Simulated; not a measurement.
# How long does r²SCAN take for LaCl3?

The system is a crystal of composition LaCl3. A relaxation of cell and atoms at the r²SCAN+rVV10 level (4 atoms, 8×8×8 k mesh) finished in 1.9 min, on 2 threads of an Intel Xeon at 2.5 GHz (Skylake/Cascade Lake). Every run below took under five minutes.

Starting cell: 4 atoms, space group I4/mmm, edges of 5.238 Å, angles of 128.8°, 128.8° and 75.4°, 21.27 Å³ per atom. Relaxation of cell and atoms, run with an electronic-structure code. Settings: plane waves to 500 eV with PAW; an 8×8×8 k mesh; no spin polarisation. r²SCAN+rVV10 took 1.9 min on 2 threads of an Intel Xeon at 2.5 GHz (Skylake/Cascade Lake). Result: relaxed volume 21.99 Å³/atom, gap 3.03 eV.

Starting cell: 4 atoms, space group I4/mmm, edges of 6.385 Å, angles of 131.8°, 131.8° and 70.5°, 35.40 Å³ per atom. Relaxation of cell and atoms, run with an electronic-structure code. Settings: plane waves to 420 eV with PAW; a 6×6×6 k mesh; no spin polarisation. PBE took 95 s on 1 thread of an Intel Xeon at 2.5 GHz (Skylake/Cascade Lake). Result: relaxed volume 22.55 Å³/atom, gap 2.44 eV.

The r²SCAN+rVV10 run was launched with `dft run input.yaml --threads 2 --pin off --max-ram 2211MiB --backend cpu --events-out ev --progress --plain --runs-dir out`.

Each time is the wall time of a single run on a host shared with other jobs, which makes it rough. The program was a development build of December 2026, and later builds may differ in speed. Gaps are read on the k mesh, which can miss the band edges. Results belong to these settings; their convergence is not shown here.
